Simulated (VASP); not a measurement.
# Timings for Mg2EuSb2: RPBE and r²SCAN

The system is a periodic cell of composition Mg2EuSb2. A run at the r²SCAN+U level (5 atoms, 5×5×3 shifted k mesh) needed 20 min in VASP, with 1 MPI rank on an Intel Xeon.

Cell: 5 atoms, space group P1, edges of 4.518, 4.651 and 7.548 Å, angles of 89.3°, 89.6° and 118.2°, 27.95 Å³ per atom. Single points with forces, stress and populations, computed with VASP 6.6.1. Settings: plane waves to 520 eV with PAW (Eu, Mg, Sb); a 5×5×3 shifted k mesh; spin-polarised.

| Method | Gap (eV) | Pressure (GPa) | Largest force (eV/Å) | Net moment (μB) | Wall time | Hardware | Notes |
| --- | --- | --- | --- | --- | --- | --- | --- |
| RPBE+U | 0.18 | 8.3 | 3.923 | 7.00 | 11 min | 1 MPI rank, Intel Xeon Platinum 8259CL (Cascade Lake) | U = 2.64 eV on Eu |
| r²SCAN+U | 0.33 | 6.6 | 4.134 | 7.00 | 20 min | 1 MPI rank, Intel Xeon | U = 2.64 eV on Eu |

No cost ratio is given, since the runs differ in hardware and settings. The gap is 0.15 eV wider with r²SCAN+U than with RPBE+U. The forces show that the atoms are well away from equilibrium. The time of r²SCAN+U includes a first step with PBE, which took 7.5 min.

Each step of the r²SCAN+U run was launched with `mpirun -np 1 vasp_std > vasp.out`.

Times are wall-clock times, each measured once on a shared host, where other jobs can slow it. Gaps are read on the k mesh, which can miss the band edges. Results belong to these settings; their convergence is not shown here.
